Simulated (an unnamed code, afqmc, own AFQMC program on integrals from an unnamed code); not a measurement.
# AlH4: results and run times by method

AlH4 has 5 atoms, and is taken here with a charge of +1 and with spin multiplicity 3, which need not be its ground state.

Neighbour distances: Al–H 1.60 Å, H–H 0.77 Å. No bond of normal length joins AlH2 and H2, which come within 2.10 Å. Single points, run with the unnamed code.

| Method | Basis | Energy (hartree) | Correlation energy (hartree) | Wall time | Hardware | Notes |
| --- | --- | --- | --- | --- | --- | --- |
| PBE | cc-pVDZ (38 functions) | −244.18632 | – | 0.66 s | 1 thread, AMD EPYC 7R13 (Zen 3) | unrestricted |
| revPBE | cc-pVDZ (38 functions) | −244.28842 | – | 0.63 s | 1 thread, AMD EPYC 7R13 (Zen 3) | unrestricted |
| r²SCAN | cc-pVDZ (38 functions) | −244.30497 | – | 1.3 s | 1 thread, AMD EPYC 7R13 (Zen 3) | unrestricted |
| HF | cc-pVDZ (38 functions) | −243.77918 | – | 0.27 s | 1 thread, AMD EPYC 7R13 (Zen 3) | unrestricted |
| B3LYP | cc-pVDZ (38 functions) | −244.36057 | – | 0.72 s | 1 thread, AMD EPYC 7R13 (Zen 3) | unrestricted |
| PBE0 | cc-pVDZ (38 functions) | −244.21159 | – | 0.72 s | 1 thread, AMD EPYC 7R13 (Zen 3) | unrestricted |
| ωB97M-V | cc-pVDZ (38 functions) | −244.28439 | – | 2.5 s | 1 thread, AMD EPYC 7R13 (Zen 3) | unrestricted |
| B2PLYP | cc-pVDZ (38 functions) | −244.20148 | – | 0.82 s | 1 thread, AMD EPYC 7R13 (Zen 3) | 5 frozen orbitals; unrestricted |
| RPA@PBE | cc-pVDZ (38 functions) | −243.95999 | −0.19486 | 0.78 s | 1 thread, AMD EPYC 7R13 (Zen 3) | 5 frozen orbitals; unrestricted |
| CCSD(T) | cc-pVDZ (38 functions) | −243.87302 | −0.09384 | 0.70 s | 1 thread, AMD EPYC 7R13 (Zen 3) | 5 frozen orbitals; unrestricted |
| CCSD(T) | def2-QZVPP (190 functions) | −243.90819 | −0.11012 | 50 s | 4 threads, Arm Neoverse V1 | 5 frozen orbitals; unrestricted |
| CCSDT(Q) | cc-pVDZ (38 functions) | −243.87360 | −0.09442 | 4.8 s | 1 thread, AMD EPYC 7R13 (Zen 3) | 5 frozen orbitals; unrestricted |
| CCSDTQ | cc-pVDZ (38 functions) | −243.87361 | −0.09443 | 4.7 s | 1 × NVIDIA H100 + 5 threads, AMD EPYC 7R13 (Zen 3) | 5 frozen orbitals; unrestricted |
| full CI | cc-pVDZ (38 functions) | −243.87356 | – | 2.2 s | 1 × NVIDIA H100 + 5 threads, AMD EPYC 7R13 (Zen 3) | 5 frozen orbitals; restricted open-shell |

No ratio to PBE/cc-pVDZ is drawn for the higher levels, because of different hardware or settings or searches for a lower state. CCSDTQ/cc-pVDZ lies 0.59 millihartree below CCSD(T)/cc-pVDZ.

The geometry is the same as above. Single point, computed with afqmc (an in-house AFQMC program). Settings: cc-pVTZ (90 functions); unrestricted; 6 correlated electrons; integrals made beforehand; AFQMC/HF (phaseless, with the HF trial state; statistical error 0.75 millihartree). Result: energy −243.89522 hartree.

The AFQMC/HF/cc-pVTZ run was launched with `afqmc ham --method phaseless --trial hf --walkers 1000 --populations 20 --least-time 40 --time-step 0.005 --steps-per-block 20 --equilibration-blocks 112 --max-blocks 4000 --target-error 0.0007499999999999999 --factor-cut 1e-05 --start spin_pure --seed 2539 --taylor-order 6`.

Each time is the wall time of a single run on a host shared with other jobs, which makes it rough. Other jobs may have used the GPU too. The times of the unnamed code are those of a development build of December 2026. Unless noted, its times include a search for a lower state from other starts. The results hold for the settings shown, and need not be converged.
